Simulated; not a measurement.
# Li: results and run times by method

The system is a crystal of composition Li. A run at the r²SCAN level (1 atom, 22×22×22 k mesh) took 2.7 min, on 1 thread of an Arm Neoverse V1.

Cell: 1 atom, space group Fm-3m, edges of 3.056, 3.056 and 3.057 Å, angles of 60°, 20.19 Å³ per atom. Single points with forces, stress, bands on a path, DOS, Bader charges, populations and fields on a grid, run with an electronic-structure code. Settings: a 22×22×22 k mesh; no spin polarisation. Hardware for each run: 1 thread of an Arm Neoverse V1.
- LDA (plane waves to 420 eV with PAW): 62 s; no gap, pressure −0.9 GPa
- PBE (plane waves to 420 eV with PAW): 63 s; no gap, pressure 0.0 GPa
- r²SCAN (plane waves to 500 eV with PAW): 2.7 min; no gap, pressure 0.5 GPa

No ratio to PBE is drawn for r²SCAN, since the runs differ in settings.

The r²SCAN run was launched with `dft run input.yaml --threads 1 --pin off --max-ram 2560MiB --backend cpu --events-out ev --progress --plain --runs-dir out`.

Times are wall-clock times, each measured once on a host shared with other jobs, which makes it rough. The times of the program are those of a development build of December 2026. The results hold for the settings shown, and need not be converged.
